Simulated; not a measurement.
The cost of calculations on RuSn

The system is a crystal of composition RuSn. A run at the r²SCAN level (6 atoms, 6×6×8 k mesh) finished in 99 s, on 1 thread of an Intel Xeon at 2.7 GHz. Every run below took under five minutes.

Starting cell: 2 atoms, space group P6/mmm, edges of 3.346, 3.346 and 4.459 Å, angles of 90°, 90° and 120°, 21.62 Å³ per atom. Relaxation of cell and atoms, run with an electronic-structure code. Settings: plane waves to 420 eV with PAW; a 7×7×5 k mesh; no spin polarisation. PBE took 12 s on 1 thread of an Intel Xeon at 2.7 GHz. Result: relaxed volume 20.17 Å³/atom, no gap.

Another cell: 6 atoms, space group P6/mmm, edges of 5.632, 5.632 and 4.393 Å, angles of 90°, 90° and 120°, 20.11 Å³ per atom. Single point with forces, stress and populations, computed with an electronic-structure code. Settings: plane waves to 500 eV with PAW; a 6×6×8 k mesh; spin-polarised. r²SCAN took 99 s on 1 thread of an Intel Xeon at 2.7 GHz. Result: no gap, pressure −2.9 GPa, net moment 2.57 μB.

The r²SCAN run was launched with:
    dft run input.yaml --threads 1 --pin off --max-ram 2560MiB --backend cpu --events-out ev --progress --plain --runs-dir out

Times are wall-clock times, each measured once on a host shared with other jobs, which makes it rough. The program was a development build of December 2026, and later builds may differ in speed. With spin, its times can include a search for a lower state. Some runs may not have reached the lowest state. Results belong to these settings; their convergence is not shown here.
